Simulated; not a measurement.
# The cost of calculations on Pb3SbN3

The system is a crystal of composition Pb3SbN3. A run at the r²SCAN level (7 atoms, 6×6×6 k mesh) finished in 32 s, on 1 thread of an Intel Xeon Platinum 8488C (Sapphire Rapids). Every run below took under five minutes.

Cell: 7 atoms, space group R3m, edges of 6.052 Å, angles of 70°, 27.04 Å³ per atom. Single points with forces and stress, computed with an electronic-structure code. Settings: a 6×6×6 k mesh; no spin polarisation. Each run used 1 thread of an Intel Xeon Platinum 8488C (Sapphire Rapids).

| Method | Basis | Gap (eV) | Pressure (GPa) | Largest force (eV/Å) | Wall time | Notes |
| --- | --- | --- | --- | --- | --- | --- |
| PBE | PAW, 420 eV | none | 0.0 | 0.004 | 2.7 min | also bands on a path, DOS, Bader charges, populations and fields on a grid |
| r²SCAN | PAW, 500 eV | none | −1.6 | 1.356 | 32 s |  |

No ratio is drawn from the two times, since the runs differ in settings.

The r²SCAN run was launched with `dft run input.yaml --threads 1 --pin off --max-ram 2560MiB --backend cpu --events-out ev --progress --plain --runs-dir out`.

Each time is the wall time of a single run on a shared host, where other jobs can slow it. The times of the program are those of a development build of December 2026. The results hold for the settings shown, and need not be converged.
